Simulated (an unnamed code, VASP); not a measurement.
# What PBE and HSE06 cost for NaAl32O48

The system is a supercell of composition NaAl32O48 with a charge of −1 per cell. A run at the HSE06 level (81 atoms, 1×1×1 k mesh) took 56 s in the unnamed code, on 8 threads of an Arm Neoverse V1, building on an earlier run.

Cell: 81 atoms, edges of 10.361 Å, angles of 55.3°, 8.65 Å³ per atom. Single points with forces, computed with the unnamed code. Settings: no spin polarisation. Hardware for each run: 8 threads of an Arm Neoverse V1.

| Method | Basis | k mesh | Gap (eV) | Largest force (eV/Å) | Wall time | Notes |
| --- | --- | --- | --- | --- | --- | --- |
| PBE | PAW (an earlier set), 420 eV | 2×2×2 shifted | 0.50 | 0.077 | 42 s | started from an earlier run; also populations and analysis of states |
| r²SCAN | PAW (an earlier set), 500 eV | 1×1×1 | 2.52 | 0.107 | 9.4 s |  |
| HSE06 | PAW (an earlier set), 420 eV | 1×1×1 | 2.77 | 0.131 | 56 s | started from an earlier run; also populations and analysis of states |

No ratio to PBE is drawn for r²SCAN or HSE06, since the runs differ in settings. At one k point in this cell, the results of HSE06 may be off.

The cell is the same as above. Single point with forces and stress, run with VASP 6.6.1. Settings: plane waves to 520 eV with PAW (Al, Na_pv, O); a 1×1×1 k mesh; no spin polarisation; HSE06 (PRECFOCK = Fast) on one NVIDIA H100 GPU and 4 MPI ranks on an AMD EPYC 7R13 (Zen 3). Result: largest force 0.113 eV/Å.

The HSE06 (unnamed code) run was launched with `dft run input.yaml --threads 8 --pin off --max-ram 19783MiB --backend cpu --events-out ev --progress --plain --runs-dir out`.

Times are wall-clock times, each measured once on a host shared with other jobs, which makes it rough. The unnamed code was a development build of December 2026, and later builds may differ in speed. Gaps lie between the cell's highest filled and lowest empty level on the k mesh. The 1×1×1 mesh is coarse, and a denser one would cost more. Results belong to these settings; their convergence is not shown here.
